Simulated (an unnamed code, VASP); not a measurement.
# CdTeO3: results and run times by method

The system is a crystal of composition CdTeO3. A relaxation of cell and atoms at the r²SCAN+rVV10 level (10 atoms, 6×6×6 k mesh) needed 2.4 min in the unnamed code, on 4 threads of an Arm Neoverse V1.

Starting cell: 10 atoms, space group R-3, edges of 6.916 Å, angles of 46.9°, 16.11 Å³ per atom. Relaxation of cell and atoms, computed with the unnamed code. Further output: fields on a grid. Settings: plane waves to 500 eV with PAW; a 6×6×6 k mesh; no spin polarisation. r²SCAN+rVV10 took 2.4 min on 4 threads of an Arm Neoverse V1. Result: relaxed volume 16.33 Å³/atom, gap 3.12 eV.

The cell is the same as at the start above. Single point with forces and stress, run with VASP 6.6.1. Settings: plane waves to 600 eV with PAW (Cd, O, Te); a 4×4×4 k mesh; no spin polarisation; PBEsol. Result: gap 2.42 eV, pressure 0.7 GPa, largest force 0.172 eV/Å.

The r²SCAN+rVV10 run was launched with `dft run input.yaml --threads 4 --pin off --max-ram 4608MiB --backend cpu --events-out ev --progress --plain --runs-dir out`.

Each time is the wall time of a single run on a shared host, where other jobs can slow it. The times of the unnamed code are those of a development build of December 2026. Gaps are read on the k mesh, which can miss the band edges. The results hold for the settings shown, and need not be converged.
